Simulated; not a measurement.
The cost of calculations on CH4NSi

CH4NSi (SMILES C[NH+]=[Si]) has 7 atoms, and is taken here with a charge of +1 and with spin multiplicity 1. A run at the CCSD(T)/def2-TZVPP level (160 basis functions) took 42 s, on 1 thread of an AMD EPYC (Zen 3). Every run below took under a minute.

Neighbour distances: Si–N 1.66 Å, C–N 1.47 Å, N–H 1.03 Å, C–H 1.10 Å. Single points, computed with an electronic-structure code. Each one ran with 1 thread of an AMD EPYC (Zen 3).

Method   Basis                       Energy (hartree)  Correlation energy (hartree)  HOMO–LUMO gap (eV)  Wall time  Notes
PBE0     def2-TZVPD (153 functions)  −384.26909        –                             5.20                5.4 s      also forces
CCSD(T)  def2-TZVPP (160 functions)  −383.86973        −0.51002                      –                   42 s       7 frozen orbitals

No ratio is drawn from the two times, since the runs differ in settings.

Another geometry was used too. Neighbour distances: Si–N 1.67 Å, C–N 1.46 Å, N–H 1.02 Å, C–H 1.09 Å. Single point, run with an electronic-structure code. Settings: def2-SVP (66 functions); no search from other starts. r²SCAN-D4 took 3.3 s on 1 thread of an AMD EPYC (Zen 3). Result: energy −384.20748 hartree.

The CCSD(T)/def2-TZVPP run was launched with:
    dft run input.yaml --threads 1 --pin off --max-ram 2610MiB --events-out events.jsonl --progress --plain --runs-dir runs

Times are wall-clock times, each measured once on a host shared with other jobs, which makes it rough. The times of the program are those of a development build of December 2026. Unless noted, its times include a search for a lower state from other starts. Results belong to these settings; their convergence is not shown here.
